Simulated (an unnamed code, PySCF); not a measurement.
# C4H7FO: results and run times by method

C4H7FO (SMILES FCCC1CO1) has 13 atoms, and is taken here as neutral and with spin multiplicity 1. An NMR calculation at the PBE0/pcSseg-1 level (137 basis functions) needed 13 s in PySCF, on 1 thread of an Arm Neoverse V1.

Neighbour distances: C–F 1.37 Å, C–O 1.40 Å, C–C 1.46 to 1.52 Å, C–H 1.08 to 1.09 Å. NMR calculations, computed with PySCF 2.14.0 (with in-house routines). Settings: pcSseg-1 (137 functions); density fitting. Each one ran with 1 thread of an Arm Neoverse V1.
- BP86: 17 s; mean C shielding 125.9 ppm, mean H shielding 28.59 ppm, HOMO–LUMO gap 7.23 eV
- PBE0 (also field gradients): 13 s; mean C shielding 133.1 ppm, mean H shielding 28.70 ppm, HOMO–LUMO gap 9.61 eV

No ratio is drawn from the two times, since the runs differ in settings.

Another geometry was used too. Neighbour distances: C–F 1.37 Å, C–O 1.40 Å, C–C 1.46 to 1.52 Å, C–H 1.08 to 1.10 Å. Single point, computed with the unnamed code. Settings: def2-SVP (119 functions); no search from other starts. r²SCAN-D4 result: energy −331.22399 hartree.

The r²SCAN-D4/def2-SVP run was launched with `dft run input.yaml --threads 2 --pin off --max-ram 4350MiB --events-out events.jsonl --progress --plain --runs-dir runs`.

Times are wall-clock times, each measured once on a host shared with other jobs, which makes it rough. The unnamed code was a development build of December 2026. Results belong to these settings; their convergence is not shown here.
